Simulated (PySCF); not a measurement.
# C8H9F: results and run times by method

C8H9F (SMILES C#CC1CC2(C1)CC2F) has 18 atoms, and is taken here as neutral and with spin multiplicity 1. An NMR calculation at the PBE0/pcSseg-1 level (198 basis functions) finished in 33 s in PySCF, on 1 thread of an Arm Neoverse V1. Every run below took under a minute.

Neighbour distances: C–F 1.37 Å, C–C 1.20 to 1.55 Å, C–H 1.05 to 1.09 Å. NMR calculations with field gradients, run with PySCF 2.14.0 (with in-house routines). Settings: density fitting. Hardware for each run: 1 thread of an Arm Neoverse V1.
- PW91 (3-21G, 99 functions; also fields on a grid): 23 s; mean C shielding 161.9 ppm, mean H shielding 30.76 ppm, HOMO–LUMO gap 6.48 eV
- PBE0 (pcSseg-1, 198 functions): 33 s; mean C shielding 139.1 ppm, mean H shielding 29.46 ppm, HOMO–LUMO gap 8.52 eV

No cost ratio is given, since the runs differ in settings.

Each time is the wall time of a single run on a host shared with other jobs, which makes it rough. Results belong to these settings; their convergence is not shown here.
